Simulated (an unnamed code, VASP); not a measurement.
# Ca3InSb3: results and run times by method

The system is a crystal of composition Ca3InSb3. A relaxation of cell and atoms at the r²SCAN+rVV10 level (7 atoms, 6×6×4 k mesh) took 2.9 min in the unnamed code, on 4 threads of an AMD EPYC 9R45 (Zen 5).

Starting cell: 7 atoms, space group Cm, edges of 8.669, 8.669 and 6.456 Å, angles of 100.4°, 100.4° and 28.5°, 32.54 Å³ per atom. Relaxation of cell and atoms, run with the unnamed code. Further output: fields on a grid. Settings: plane waves to 500 eV with PAW; a 6×6×4 k mesh; no spin polarisation. r²SCAN+rVV10 took 2.9 min on 4 threads of an AMD EPYC 9R45 (Zen 5). Result: relaxed volume 33.35 Å³/atom, no gap.

The cell is the same as at the start above. Single point with forces, stress and fields on a grid, computed with VASP 6.6.1. Settings: plane waves to 500 eV with PAW (Ca_sv, In_d, Sb); a 6×6×4 k mesh; no spin polarisation; PBEsol. Result: no gap, pressure 0.1 GPa, largest force 0.025 eV/Å.

The r²SCAN+rVV10 run was launched with `dft run input.yaml --threads 4 --pin off --max-ram 4608MiB --backend cpu --events-out ev --progress --plain --runs-dir out`.

Times are wall-clock times, each measured once on a shared host, where other jobs can slow it. The times of the unnamed code are those of a development build of December 2026. The results hold for the settings shown, and need not be converged.
